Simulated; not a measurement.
# Timings for C3H9ClHf: PBE0, CCSD(T) and more

C3H9ClHf (SMILES [CH3][Hf]([CH3])([CH3])[Cl]) has 14 atoms, and is taken here as neutral and with spin multiplicity 3, which need not be its ground state. A run at the CCSD(T)/def2-SVP level (137 basis functions) took 5.4 min, on 2 threads of an Arm Neoverse V1. Every run below took under ten minutes.

Neighbour distances: Hf–Cl 2.39 Å, Hf–C 2.20 to 2.81 Å, C–H 1.09 to 1.11 Å. Single points, computed with an electronic-structure code. Settings: unrestricted; core potential. Hardware for each run: 2 threads of an Arm Neoverse V1.

| Method | Basis | Energy (hartree) | Correlation energy (hartree) | Wall time | Notes |
| --- | --- | --- | --- | --- | --- |
| MP2 | def2-TZVPP (317 functions) | −626.89878 | −1.01761 | 72 s | 8 frozen orbitals |
| CCSD(T) | def2-SVP (137 functions) | −626.42705 | −0.85376 | 5.4 min | 8 frozen orbitals |

No cost ratio is given, since the runs differ in settings.

Another geometry was used too. Neighbour distances: Hf–Cl 2.37 Å, Hf–C 2.20 Å, C–H 1.11 Å. Single point, run with an electronic-structure code. Settings: def2-SVPD (194 functions); unrestricted; core potential. PBE0 took 3.8 min on 2 threads of an Arm Neoverse V1. Result: energy −627.31943 hartree.

The CCSD(T)/def2-SVP run was launched with `dft run input.yaml --threads 2 --pin off --max-ram 6090MiB --events-out events.jsonl --progress --plain --runs-dir runs`.

Each time is the wall time of a single run on a shared host, where other jobs can slow it. The program was a development build of December 2026, and later builds may differ in speed. Unless noted, its times include a search for a lower state from other starts. The results hold for the settings shown, and need not be converged.
